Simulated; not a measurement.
# What PBE and CCSD(T) cost for BICl2

BICl2 has 4 atoms, and is taken here with a charge of +1 and with spin multiplicity 2. A run at the CCSD(T)/def2-TZVPP level (165 basis functions) finished in 2.5 min, on 4 threads of an Arm Neoverse V2, building on an earlier run. Every run below took under five minutes.

Neighbour distances: B–I 2.12 Å, B–Cl 1.74 Å. Single points, computed with an electronic-structure code. Settings: unrestricted; no search from other starts; core potential; started from an earlier run. Each run used 4 threads of an Arm Neoverse V2.

| Method | Basis | Energy (hartree) | Correlation energy (hartree) | Wall time | Notes |
| --- | --- | --- | --- | --- | --- |
| PBE-D4 | def2-TZVP (155 functions) | −1242.32371 | – | 2.2 s |  |
| r²SCAN-D4 | def2-TZVP (155 functions) | −1242.77856 | – | 6.0 s |  |
| PBE0-D4 | def2-TZVP (155 functions) | −1242.41420 | – | 4.7 s |  |
| CCSD(T) | def2-TZVPP (165 functions) | −1241.11693 | −0.97639 | 2.5 min | 15 frozen orbitals |

No ratio to PBE-D4/def2-TZVP is drawn for r²SCAN-D4/def2-TZVP, PBE0-D4/def2-TZVP or CCSD(T)/def2-TZVPP, because of different settings or a start from an earlier run.

The CCSD(T)/def2-TZVPP run was launched with `dft run in.yaml --threads 4 --pin off --events-out ev --progress --plain --max-ram 3916MiB`.

Times are wall-clock times, each measured once on a shared host, where other jobs can slow it. The times of the program are those of a development build of December 2026. Results belong to these settings; their convergence is not shown here.
